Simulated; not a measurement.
# CH3FGaO at 3 levels of theory: results, times and hardware

CH3FGaO (SMILES [CH2][O][GaH][F]) has 7 atoms, and is taken here as neutral and with spin multiplicity 2. A run at the PBE0/def2-TZVPD level (198 basis functions) finished in 5.4 s, on 2 threads of an Intel Xeon Platinum 8259CL (Cascade Lake).

Neighbour distances include: Ga–F 1.81 Å, Ga–O 1.98 Å, C–O 1.26 Å, Ga–H 1.60 Å. Single points, computed with an electronic-structure code. Settings: unrestricted. Each run used 1 thread of an Intel Xeon Platinum 8375C (Ice Lake).

| Method | Basis | Energy (hartree) | Wall time | Notes |
| --- | --- | --- | --- | --- |
| r²SCAN-D4 | def2-SVP (89 functions) | −2139.27092 | 3.0 s | no search from other starts |
| HF | STO-3G (36 functions) | −2111.87870 | 6.6 s |  |

No ratio is drawn from the two times, since the runs differ in settings. ⟨S²⟩ of the unrestricted determinant reaches 2.07, against 0.75 for a pure spin state.

Another geometry was used too. Neighbour distances include: Ga–F 1.72 Å, Ga–O 1.98 Å, C–O 1.23 Å, Ga–H 1.52 Å. Single point, run with an electronic-structure code. Settings: def2-TZVPD (198 functions); unrestricted; no search from other starts. PBE0 took 5.4 s on 2 threads of an Intel Xeon Platinum 8259CL (Cascade Lake). Result: energy −2139.41805 hartree.

The PBE0/def2-TZVPD run was launched with `dft run input.yaml --threads 2 --pin off --max-ram 4350MiB --events-out events.jsonl --progress --plain --runs-dir runs`.

Each time is the wall time of a single run on a host shared with other jobs, which makes it rough. The program was a development build of December 2026, and later builds may differ in speed. Unless noted, its times include a search for a lower state from other starts. Results belong to these settings; their convergence is not shown here.
